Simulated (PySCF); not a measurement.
C8H9BrO at 2 levels of theory: results, times and hardware

C8H9BrO (SMILES C=C(C(C)=O)C(Br)C#CC) has 19 atoms, and is taken here as neutral and with spin multiplicity 1. An NMR calculation at the B3LYP/cc-pVDZ level (198 basis functions) took 36 s in PySCF, on 1 thread of an Intel Xeon Platinum 8581C (Emerald Rapids).

Neighbour distances: C–Br 1.99 Å, C–O 1.21 Å, C–C 1.20 to 1.51 Å, C–H 1.08 to 1.09 Å. NMR calculation, run with PySCF 2.14.0 (with in-house routines). Settings: cc-pVDZ (198 functions); density fitting. B3LYP took 36 s on 1 thread of an Intel Xeon Platinum 8581C (Emerald Rapids). Result: mean C shielding 106.4 ppm, mean H shielding 28.32 ppm, HOMO–LUMO gap 5.08 eV.

Another geometry was used too. Neighbour distances: C–Br 2.02 Å, C–O 1.21 Å, C–C 1.20 to 1.50 Å, C–H 1.08 to 1.09 Å. NMR calculation with field gradients and fields on a grid, run with PySCF 2.14.0 (with in-house routines). Settings: pcSseg-1 (239 functions); density fitting; continuum solvent, chloroform. KT2 took 47 s on 1 thread of an Intel Xeon Platinum 8581C (Emerald Rapids). Result: mean C shielding 95.0 ppm, mean H shielding 27.74 ppm, HOMO–LUMO gap 3.31 eV.

Each time is the wall time of a single run on a host shared with other jobs, which makes it rough. Results belong to these settings; their convergence is not shown here.
